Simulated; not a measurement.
# GeSiNH7O: results and run times by method

GeSiNH7O (SMILES N[SiH2][GeH2][OH]) has 11 atoms, and is taken here as neutral and with spin multiplicity 1. A run at the CCSD(T)/def2-TZVPP level (250 basis functions) needed 3.9 min, on 4 threads of an Arm Neoverse V1.

Neighbour distances include: Ge–Si 2.38 Å, Ge–O 1.80 Å, Si–N 1.72 Å, Ge–H 1.55 Å. Single points, computed with an electronic-structure code. Hardware for each run: 4 threads of an Arm Neoverse V1.

| Method | Basis | Energy (hartree) | Correlation energy (hartree) | HOMO–LUMO gap (eV) | Dipole (D) | Wall time | Notes |
| --- | --- | --- | --- | --- | --- | --- | --- |
| LDA | def2-TZVPP (250 functions) | −2495.44321 | – | 4.55 | – | 1.5 s |  |
| BLYP-D4 | def2-TZVPP (250 functions) | −2500.82612 | – | 4.66 | – | 2.5 s |  |
| B97M-V | def2-TZVPP (250 functions) | −2500.30509 | – | 5.24 | – | 11 s |  |
| r²SCAN-D4 | def2-TZVPP (250 functions) | −2500.69561 | – | 5.31 | 0.46 | 6.0 s | also forces |
| HSE06-D4 | def2-TZVPP (250 functions) | −2500.25965 | – | 6.13 | – | 4.1 s |  |
| PBE0-D4 | def2-TZVPP (250 functions) | −2500.27296 | – | 6.91 | – | 3.9 s |  |
| r²SCAN0-D4 | def2-TZVPP (250 functions) | −2500.65504 | – | 7.32 | – | 6.5 s |  |
| PBE-QIDH | def2-TZVPP (250 functions) | −2499.83958 | – | – | – | 7.0 s | 16 frozen orbitals |
| MP2 | def2-QZVPP (483 functions) | −2499.02078 | −1.15453 | – | – | 28 s | 16 frozen orbitals |
| RPA@PBE | def2-TZVPP (250 functions) | −2499.11923 | −1.37925 | – | – | 6.5 s | 16 frozen orbitals |
| CCSD(T) | def2-TZVPP (250 functions) | −2498.72029 | −0.91197 | – | – | 3.9 min | 16 frozen orbitals |

With matching settings and hardware, PBE-QIDH/def2-TZVPP took about 4.7 times as long as LDA/def2-TZVPP, RPA@PBE/def2-TZVPP about 4.3 times and CCSD(T)/def2-TZVPP about 160 times. No ratio to LDA/def2-TZVPP is drawn for r²SCAN-D4/def2-TZVPP or MP2/def2-QZVPP, since the runs differ in settings.

The CCSD(T)/def2-TZVPP run was launched with `dft run in.yaml --threads 4 --pin off --events-out ev --progress --plain --max-ram 10444MiB`.

Each time is the wall time of a single run on a host shared with other jobs, which makes it rough. The times of the program are those of a development build of December 2026. Unless noted, its times include a search for a lower state from other starts. The results hold for the settings shown, and need not be converged.
